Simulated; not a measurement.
ZnSi2NH5S: results and run times by method

ZnSi2NH5S (SMILES N1[SiH2][S][Zn][SiH2]1) has 10 atoms, and is taken here as neutral and with spin multiplicity 1. A run at the CCSD(T)/def2-TZVPP level (291 basis functions) finished in 76 s, on 4 threads of an Intel Xeon 6975P-C (Granite Rapids).

Neighbour distances include: Zn–S 2.20 Å, Zn–Si 2.34 Å, Si–S 2.14 Å, Si–N 1.74 to 1.75 Å. Single points, computed with an electronic-structure code. Each run used 4 threads of an Intel Xeon 6975P-C (Granite Rapids).

Method     Basis                       Energy (hartree)  Correlation energy (hartree)  HOMO–LUMO gap (eV)  Dipole (D)  Wall time  Notes
LDA        def2-TZVPP (291 functions)  −2807.44274       –                             2.95                –           1.4 s
BLYP-D4    def2-TZVPP (291 functions)  −2814.56255       –                             2.94                –           2.0 s
B97M-V     def2-TZVPP (291 functions)  −2813.87433       –                             3.37                –           6.5 s
r²SCAN-D4  def2-TZVPP (291 functions)  −2814.36864       –                             3.53                2.23        4.3 s      also forces
HSE06-D4   def2-TZVPP (291 functions)  −2813.77631       –                             4.18                –           4.2 s
PBE0-D4    def2-TZVPP (291 functions)  −2813.80186       –                             4.94                –           3.5 s
ωB97X-V    def2-TZVPP (291 functions)  −2814.14871       –                             8.98                –           7.5 s
B2PLYP     def2-TZVPP (291 functions)  −2813.79288       –                             –                   –           6.0 s      25 frozen orbitals
MP2        def2-QZVPP (517 functions)  −2812.00203       −1.21339                      –                   –           21 s       25 frozen orbitals
RPA@PBE    def2-TZVPP (291 functions)  −2812.32465       −1.70704                      –                   –           4.4 s      25 frozen orbitals
CCSD(T)    def2-TZVPP (291 functions)  −2811.88664       −1.17148                      –                   –           76 s       25 frozen orbitals

With matching settings and hardware, B2PLYP/def2-TZVPP took about 4.1 times as long as LDA/def2-TZVPP, RPA@PBE/def2-TZVPP about 3.0 times and CCSD(T)/def2-TZVPP about 52 times. No ratio to LDA/def2-TZVPP is drawn for r²SCAN-D4/def2-TZVPP or MP2/def2-QZVPP, since the runs differ in settings.

The CCSD(T)/def2-TZVPP run was launched with:
    dft run in.yaml --threads 4 --pin off --events-out ev --progress --plain --max-ram 10444MiB

Each time is the wall time of a single run on a shared host, where other jobs can slow it. The times of the program are those of a development build of December 2026. Unless noted, its times include a search for a lower state from other starts. Results belong to these settings; their convergence is not shown here.
